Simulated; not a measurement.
# Timings for GeNH3OF: HF and r²SCAN

GeNH3OF (SMILES O[NH2+][Ge][F]) has 7 atoms, and is taken here with a charge of +1 and with spin multiplicity 1. A run at the r²SCAN-D4/def2-SVP level (89 basis functions) took 1.4 s, on 2 threads of an Intel Xeon Platinum 8259CL (Cascade Lake). Every run below took under ten seconds.

Neighbour distances include: Ge–F 1.75 Å, Ge–N 2.31 Å, N–O 1.43 Å, O–H 0.98 Å. Single points, computed with an electronic-structure code. Each run used 2 threads of an Intel Xeon Platinum 8259CL (Cascade Lake).
- r²SCAN-D4 (def2-SVP, 89 functions; no search from other starts): 1.4 s; energy −2307.78945 hartree, HOMO–LUMO gap 5.36 eV
- HF (STO-3G, 36 functions): 0.24 s; energy −2278.91120 hartree

No cost ratio is given, since the runs differ in settings.

The r²SCAN-D4/def2-SVP run was launched with `dft run input.yaml --threads 2 --pin off --max-ram 4350MiB --events-out events.jsonl --progress --plain --runs-dir runs`.

Each time is the wall time of a single run on a host shared with other jobs, which makes it rough. The times of the program are those of a development build of December 2026. Unless noted, its times include a search for a lower state from other starts. Results belong to these settings; their convergence is not shown here.
